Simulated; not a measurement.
The cost of calculations on C2H11GaNOSbSi

C2H11GaNOSbSi (SMILES [CH3][SbH][C](N)([GaH2])O[SiH3]) has 18 atoms, and is taken here as neutral and with spin multiplicity 1. A run at the CCSD(T)/def2-TZVPP level (418 basis functions) finished in 39 s, on one NVIDIA H100 GPU and 5 threads of an AMD EPYC 7R13 (Zen 3).

Neighbour distances include: C–Sb 2.16 to 2.19 Å, Ga–C 2.03 Å, Si–O 1.63 Å, C–O 1.47 Å. Single points, run with an electronic-structure code. Settings: core potential. Hardware for each run: one NVIDIA H100 GPU and 5 threads of an AMD EPYC 7R13 (Zen 3).

Method     Basis                       Energy (hartree)  Correlation energy (hartree)  HOMO–LUMO gap (eV)  Dipole (D)  Wall time  Notes
LDA        def2-TZVPP (418 functions)  −2661.17268       –                             3.24                –           12 s
BLYP-D4    def2-TZVPP (418 functions)  −2667.46064       –                             3.41                –           13 s
B97M-V     def2-TZVPP (418 functions)  −2667.01990       –                             3.72                –           14 s
r²SCAN-D4  def2-TZVPP (418 functions)  −2667.43583       –                             3.81                0.80        13 s       also forces
HSE06-D4   def2-TZVPP (418 functions)  −2666.86857       –                             4.49                –           13 s
LC-ωPBE    def2-TZVPP (418 functions)  −2667.05210       –                             9.81                –           10 s
PBE0-D4    def2-TZVPP (418 functions)  −2666.89014       –                             5.24                –           14 s
B2PLYP     def2-TZVPP (418 functions)  −2666.62035       –                             –                   –           13 s       22 frozen orbitals
MP2        def2-QZVPP (799 functions)  −2665.10594       −2.08460                      –                   –           20 s       22 frozen orbitals
RPA@PBE    def2-TZVPP (418 functions)  −2665.26474       −2.42292                      –                   –           9.5 s      22 frozen orbitals
CCSD(T)    def2-TZVPP (418 functions)  −2664.59271       −1.63289                      –                   –           39 s       22 frozen orbitals

No ratio to LDA/def2-TZVPP is drawn for the higher levels, because of different settings or a GPU on a shared host. A busy host probably lengthened several of these runs.

The CCSD(T)/def2-TZVPP run was launched with:
    dft run in.yaml --threads 5 --pin off --events-out ev --progress --plain --max-ram 66560MiB --backend cuda --devices 0, --max-vram 37GiB

Each time is the wall time of a single run on a host shared with other jobs, which makes it rough. Other jobs may have used the GPU too. The program was a development build of December 2026, and later builds may differ in speed. Unless noted, its times include a search for a lower state from other starts. Results belong to these settings; their convergence is not shown here.
